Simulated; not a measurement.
# Timings for C10H24GeO3: PBE, PBE0 and more

C10H24GeO3 has 38 atoms, and is taken here with a charge of +1 and with spin multiplicity 2. A run at the PBE0-D4/def2-TZVP level (595 basis functions) finished in 9.0 s, on one NVIDIA H100 GPU and 2 threads of an AMD EPYC 7R13 (Zen 3).

Neighbour distances include: Ge–O 1.77 to 1.79 Å, Ge–C 1.93 Å, C–O 1.43 Å, C–C 1.52 Å. Single points, run with an electronic-structure code. Settings: def2-TZVP (595 functions); unrestricted; no search from other starts; density fitting. Hardware for each run: one NVIDIA H100 GPU and 2 threads of an AMD EPYC 7R13 (Zen 3).

| Method | Energy (hartree) | Wall time | Notes |
| --- | --- | --- | --- |
| PBE-D4 | −2697.12879 | 7.0 s | started from an earlier run |
| HF | −2692.62528 | 6.0 s | started from an earlier run |
| PBE0-D4 | −2697.22680 | 9.0 s |  |

No ratio to PBE-D4 is drawn for PBE0-D4, since the runs differ in settings.

The starting geometry is the same as above. Geometry optimisation, computed with an electronic-structure code. Settings: def2-SVP (334 functions); unrestricted; no search from other starts. r²SCAN-D4 took 3.9 min on one NVIDIA H100 GPU and 2 threads of an AMD EPYC 7R13 (Zen 3). Result: energy −2696.89648 hartree.

The PBE0-D4/def2-TZVP run was launched with `dft run in.yaml --threads 2 --pin off --events-out ev --progress --plain --max-ram 22528MiB --backend cuda --devices 0, --max-vram 18GiB`.

Each time is the wall time of a single run on a shared host, where other jobs can slow it. Other jobs may have used the GPU too. The times of the program are those of a development build of December 2026. The results hold for the settings shown, and need not be converged.
